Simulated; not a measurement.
# How long does r²SCAN take for LaNi2B2C?

The system is a crystal of composition LaNi2B2C. A relaxation of cell and atoms at the r²SCAN level (6 atoms, 12×12×12 k mesh) took 61 s, on 8 threads of an AMD EPYC 7R43 (Zen 3). Every run below took under five minutes.

Starting cell: 6 atoms, space group I4/mmm, edges of 5.608 Å, angles of 140.5°, 140.5° and 57.1°, 11.80 Å³ per atom. Relaxations of cell and atoms, computed with an electronic-structure code. Settings: a 12×12×12 k mesh; no spin polarisation.

| Method | Basis | Relaxed volume (Å³/atom) | Gap (eV) | Wall time | Hardware | Notes |
| --- | --- | --- | --- | --- | --- | --- |
| PBE | PAW, 420 eV | 11.77 | none | 14 s | 8 threads, Arm Neoverse V2 |  |
| PBEsol | PAW, 420 eV | 11.38 | none | 18 s | 8 threads, Arm Neoverse V2 |  |
| r²SCAN | PAW, 500 eV | 11.64 | none | 61 s | 8 threads, AMD EPYC 7R43 (Zen 3) | also fields on a grid |

No ratio to PBE is drawn for r²SCAN, since the runs differ in hardware and settings.

The r²SCAN run was launched with `dft run input.yaml --threads 8 --pin off --max-ram 14336MiB --backend cpu --events-out ev --progress --plain --runs-dir out`.

Each time is the wall time of a single run on a shared host, where other jobs can slow it. The times of the program are those of a development build of December 2026. Results belong to these settings; their convergence is not shown here.
